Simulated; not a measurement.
What PBE and PBE0 cost for C2H3MgN

C2H3MgN has 7 atoms, and is taken here with a charge of −1 and with spin multiplicity 2. A run at the PBE0-D4/def2-TZVPD level (173 basis functions) needed 7.5 s, on 4 threads of an Arm Neoverse V1, building on an earlier run. Every run below took under a minute.

Neighbour distances: Mg–C 2.06 to 2.07 Å, C–N 1.16 Å, C–H 1.09 Å. Single points, computed with an electronic-structure code. Settings: def2-TZVPD (173 functions); unrestricted; no search from other starts; started from an earlier run. Each one ran with 4 threads of an Arm Neoverse V1.

Method     Energy (hartree)  Wall time
PBE-D4     −332.59860        6.0 s
r²SCAN-D4  −332.78164        12 s
PBE0-D4    −332.62000        7.5 s

No ratio to PBE-D4 is drawn for r²SCAN-D4 or PBE0-D4, because of a start from an earlier run. The highest filled level lies above zero in at least one run, where the extra charge is then held only by the finite basis.

The PBE0-D4 run was launched with:
    dft run in.yaml --threads 4 --pin off --events-out ev --progress --plain --max-ram 3916MiB

Times are wall-clock times, each measured once on a host shared with other jobs, which makes it rough. The times of the program are those of a development build of December 2026. The results hold for the settings shown, and need not be converged.
